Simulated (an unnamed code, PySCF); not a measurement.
# C7H11 at 6 levels of theory: results, times and hardware

C7H11 (SMILES CCC1=C[CH+]CC1) has 18 atoms, and is taken here with a charge of +1 and with spin multiplicity 1. A run at the CCSD(T)/def2-SVP level (153 basis functions) took 27 s in the unnamed code, on 4 threads of an Arm Neoverse V2.

Neighbour distances: C–C 1.37 to 1.53 Å, C–H 1.08 to 1.10 Å. TDDFT calculations with polarisability, run with PySCF 2.14.0 (with in-house routines). Settings: density fitting. Each run used 1 thread of an Arm Neoverse V1.

| Method | Basis | Lowest singlet excitation (eV) | HOMO–LUMO gap (eV) | Notes |
| --- | --- | --- | --- | --- |
| BP86 | IGLO-II (220 functions) | 4.28 | 3.57 | 6 singlets and 2 triplets; Tamm–Dancoff |
| PBE0 | def2-SVPD (228 functions) | 4.98 | 5.55 | 6 singlets and 2 triplets; also fields on a grid |
| X3LYP | def2-SVPD (228 functions) | 5.11 | 5.30 | 3 singlets; Tamm–Dancoff |

No ratio to BP86/IGLO-II is drawn for PBE0/def2-SVPD or X3LYP/def2-SVPD, since the runs differ in settings.

Another geometry was used too. Neighbour distances: C–C 1.38 to 1.53 Å, C–H 1.09 to 1.11 Å. Single points, run with the unnamed code. Hardware for each run: 4 threads of an Arm Neoverse V2.

| Method | Basis | Energy (hartree) | Correlation energy (hartree) | Wall time | Notes |
| --- | --- | --- | --- | --- | --- |
| MP2 | def2-TZVPP (371 functions) | −272.45402 | −1.12627 | 7.5 s | 7 frozen orbitals |
| CCSD(T) | def2-SVP (153 functions) | −272.07346 | −1.04158 | 27 s | 7 frozen orbitals |

No cost ratio is given, since the runs differ in settings.

Another geometry was used too. Neighbour distances: C–C 1.37 to 1.53 Å, C–H 1.07 to 1.10 Å. Single point, run with the unnamed code. Settings: def2-SVP (153 functions); no search from other starts. r²SCAN-D4 took 1.8 s on 4 threads of an Arm Neoverse V2. Result: energy −272.71673 hartree.

The CCSD(T)/def2-SVP run was launched with `dft run input.yaml --threads 4 --pin off --max-ram 7830MiB --events-out events.jsonl --progress --plain --runs-dir runs`.

Each time is the wall time of a single run on a shared host, where other jobs can slow it. The unnamed code was a development build of December 2026, and later builds may differ in speed. Unless noted, its times include a search for a lower state from other starts. The results hold for the settings shown, and need not be converged.
